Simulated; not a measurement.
# What r²SCAN and CCSD(T) cost for AlSi2H2Te

AlSi2H2Te has 6 atoms, and is taken here as neutral and with spin multiplicity 2. A run at the CCSD(T)/def2-SVP level (90 basis functions) took 18 s, on 2 threads of an Arm Neoverse V2.

Neighbour distances include: Si–Te 2.51 Å, Al–Te 2.62 Å, Si–Si 2.26 Å, Al–Si 2.46 to 2.67 Å. Single points, computed with an electronic-structure code. Settings: unrestricted; core potential. Hardware for each run: 2 threads of an Arm Neoverse V2.

| Method | Basis | Energy (hartree) | Correlation energy (hartree) | Dipole (D) | Wall time | Notes |
| --- | --- | --- | --- | --- | --- | --- |
| PBE0 | def2-TZVPD (206 functions) | −1090.32668 | – | 0.43 | 24 s | also forces |
| MP2 | def2-TZVPP (204 functions) | −1088.70712 | −0.74172 | – | 17 s | 19 frozen orbitals |
| CCSD(T) | def2-SVP (90 functions) | −1088.07298 | −0.40639 | – | 18 s | 19 frozen orbitals |

No ratio to PBE0/def2-TZVPD is drawn for MP2/def2-TZVPP or CCSD(T)/def2-SVP, since the runs differ in settings.

Another geometry was used too. Neighbour distances include: Si–Te 2.49 Å, Al–Te 2.62 Å, Si–Si 2.33 Å, Al–Si 2.41 to 2.66 Å. Single point, computed with an electronic-structure code. Settings: def2-SVP (90 functions); unrestricted; no search from other starts; core potential. r²SCAN-D4 took 5.1 s on 2 threads of an Arm Neoverse V2. Result: energy −1090.39220 hartree.

The CCSD(T)/def2-SVP run was launched with `dft run input.yaml --threads 2 --pin off --max-ram 4350MiB --events-out events.jsonl --progress --plain --runs-dir runs`.

Times are wall-clock times, each measured once on a shared host, where other jobs can slow it. The program was a development build of December 2026, and later builds may differ in speed. Unless noted, its times include a search for a lower state from other starts. Results belong to these settings; their convergence is not shown here.
